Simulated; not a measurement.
# BSnSiCl at 2 levels of theory: results, times and hardware

BSnSiCl (SMILES B#[Si][Sn][Cl]) has 4 atoms, and is taken here as neutral and with spin multiplicity 3, which need not be its ground state. A run at the r²SCAN-D4/def2-SVP level (76 basis functions) took 2.8 s, on 1 thread of an Intel Xeon 6975P-C (Granite Rapids).

Neighbour distances: Sn–Cl 2.44 Å, Sn–Si 2.53 Å, B–Si 1.82 Å. Single points, run with an electronic-structure code. Settings: unrestricted. Each run used 1 thread of an Intel Xeon 6975P-C (Granite Rapids).
- r²SCAN-D4 (def2-SVP, 76 functions; no search from other starts; core potential): 2.8 s; energy −988.48027 hartree
- HF (STO-3G, 50 functions): 11 s; energy −6727.69921 hartree

No ratio is drawn from the two times, since the runs differ in settings. ⟨S²⟩ of the unrestricted determinant reaches 2.79, against 2.00 for a pure spin state.

The r²SCAN-D4/def2-SVP run was launched with `dft run input.yaml --threads 1 --pin off --max-ram 2610MiB --events-out events.jsonl --progress --plain --runs-dir runs`.

Times are wall-clock times, each measured once on a shared host, where other jobs can slow it. The times of the program are those of a development build of December 2026. Unless noted, its times include a search for a lower state from other starts. Results belong to these settings; their convergence is not shown here.
